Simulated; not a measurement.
# Timings for CuI: wPBEh and ωB97X

CuI has 2 atoms, and is taken here with a charge of −1 and with spin multiplicity 2. A run at the ωB97X/ANO-RCC-VTZP level (127 basis functions) finished in 10 s, on 2 threads of an AMD EPYC 7R13 (Zen 3). Every run below took under a minute.

Neighbour distances: Cu–I 2.38 Å. Single points, computed with an electronic-structure code. Settings: unrestricted. Each one ran with 2 threads of an AMD EPYC 7R13 (Zen 3).

| Method | Basis | Energy (hartree) | Wall time | Notes |
| --- | --- | --- | --- | --- |
| wPBEh | def2-mTZVPP (69 functions) | −1949.47075 | 3.5 s | scalar-relativistic; core potential; also forces |
| ωB97X | ANO-RCC-VTZP (127 functions) | −8770.61387 | 10 s |  |

No ratio is drawn from the two times, since the runs differ in settings.

The ωB97X/ANO-RCC-VTZP run was launched with `dft run in.yaml --threads 2 --pin off --events-out ev --progress --plain --max-ram 32768MiB --backend cpu`.

Times are wall-clock times, each measured once on a shared host, where other jobs can slow it. The times of the program are those of a development build of December 2026. Unless noted, its times include a search for a lower state from other starts. Results belong to these settings; their convergence is not shown here.
